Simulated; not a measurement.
# How long does r²SCAN take for Si26C27N?

The system is a supercell of composition Si26C27N. A run at the r²SCAN level (54 atoms, 3×3×3 k mesh) took 4.8 min, on 4 threads of an Arm Neoverse V2.

Starting cell: 54 atoms, edges of 9.245 Å, angles of 60°, 10.35 Å³ per atom. Relaxation of the atoms, computed with an electronic-structure code. Further output: populations and field gradients. Settings: plane waves to 420 eV with PAW; a 3×3×3 k mesh; spin-polarised. PBE took 6.0 min on 4 threads of an Arm Neoverse V2. Result: no gap.

Cell: 54 atoms, edges of 9.245 Å, angles of 60°, 10.35 Å³ per atom. Its atoms' positions may differ from those above. Single point with forces, stress, populations, fields on a grid and field gradients, computed with an electronic-structure code. Settings: plane waves to 500 eV with PAW; a 3×3×3 k mesh; spin-polarised. r²SCAN took 4.8 min on 4 threads of an Arm Neoverse V2. Result: no gap, pressure −3.3 GPa, largest force 0.257 eV/Å.

The r²SCAN run was launched with `dft run input.yaml --threads 4 --pin off --max-ram 8192MiB --backend cpu --events-out ev --progress --plain --runs-dir out`.

Times are wall-clock times, each measured once on a shared host, where other jobs can slow it. The times of the program are those of a development build of December 2026. With spin, its times can include a search for a lower state. Some runs may not have reached the lowest state. Results belong to these settings; their convergence is not shown here.
